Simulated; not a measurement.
How long does HSE06 take for TiW16S36?

The system is a supercell of composition TiW16S36 with a charge of −4 per cell. A run at the HSE06 level (53 atoms, 1×1×1 shifted k mesh) needed 19 s, on one NVIDIA H100 GPU and 2 threads of an AMD EPYC 7R13 (Zen 3). Every run below took under a minute.

Cell: 53 atoms, edges of 9.381, 9.381 and 12.165 Å, angles of 90°, 90° and 120°, 17.49 Å³ per atom. Single points with forces, run with an electronic-structure code. Settings: a 1×1×1 shifted k mesh; no spin polarisation. Each run used one NVIDIA H100 GPU and 2 threads of an AMD EPYC 7R13 (Zen 3).

Method  Basis                         Gap (eV)  Largest force (eV/Å)  Wall time
LDA     PAW (an earlier set), 420 eV  0.30      0.446                 2.4 s
PBEsol  PAW (an earlier set), 420 eV  0.31      0.249                 3.5 s
r²SCAN  PAW (an earlier set), 500 eV  0.36      0.333                 3.8 s
HSE06   PAW (an earlier set), 420 eV  –         0.573                 19 s

No ratio to LDA is drawn for r²SCAN or HSE06, because of different settings or a GPU on a shared host. At one k point in this cell, the results of HSE06 may be off.

Times are wall-clock times, each measured once on a host shared with other jobs, which makes it rough. Other jobs may have used the GPU too. The program was a development build of December 2026, and later builds may differ in speed. Gaps lie between the cell's highest filled and lowest empty level on the k mesh. The 1×1×1 mesh is coarse, and a denser one would cost more. Results belong to these settings; their convergence is not shown here.
